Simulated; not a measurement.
# Timings for CH5BeSi: r²SCAN, CCSD(T) and more

CH5BeSi (SMILES [BeH][CH2][SiH2+]) has 8 atoms, and is taken here with a charge of +1 and with spin multiplicity 1. A run at the CCSD(T)/def2-TZVPP level (162 basis functions) finished in 36 s, on 2 threads of an AMD EPYC (Zen 3).

Neighbour distances include: Si–C 1.77 Å, Be–C 1.74 Å, Si–H 1.47 Å, C–H 1.10 Å. Single points, computed with an electronic-structure code. Hardware for each run: 2 threads of an AMD EPYC (Zen 3).

| Method | Basis | Energy (hartree) | Correlation energy (hartree) | HOMO–LUMO gap (eV) | Wall time | Notes |
| --- | --- | --- | --- | --- | --- | --- |
| PBE0 | def2-TZVPD (147 functions) | −344.85286 | – | 5.10 | 8.2 s | also forces |
| CCSD(T) | def2-TZVPP (162 functions) | −344.49145 | −0.39969 | – | 36 s | 6 frozen orbitals |

No ratio is drawn from the two times, since the runs differ in settings.

Another geometry was used too. Neighbour distances include: Si–C 1.84 Å, Be–C 1.78 Å, Si–H 1.46 Å, C–H 1.10 Å. Single point, computed with an electronic-structure code. Settings: def2-SVP (66 functions); no search from other starts. r²SCAN-D4 took 2.5 s on 2 threads of an AMD EPYC (Zen 3). Result: energy −344.82043 hartree.

The CCSD(T)/def2-TZVPP run was launched with `dft run input.yaml --threads 2 --pin off --max-ram 4350MiB --events-out events.jsonl --progress --plain --runs-dir runs`.

Times are wall-clock times, each measured once on a host shared with other jobs, which makes it rough. The times of the program are those of a development build of December 2026. Unless noted, its times include a search for a lower state from other starts. Results belong to these settings; their convergence is not shown here.
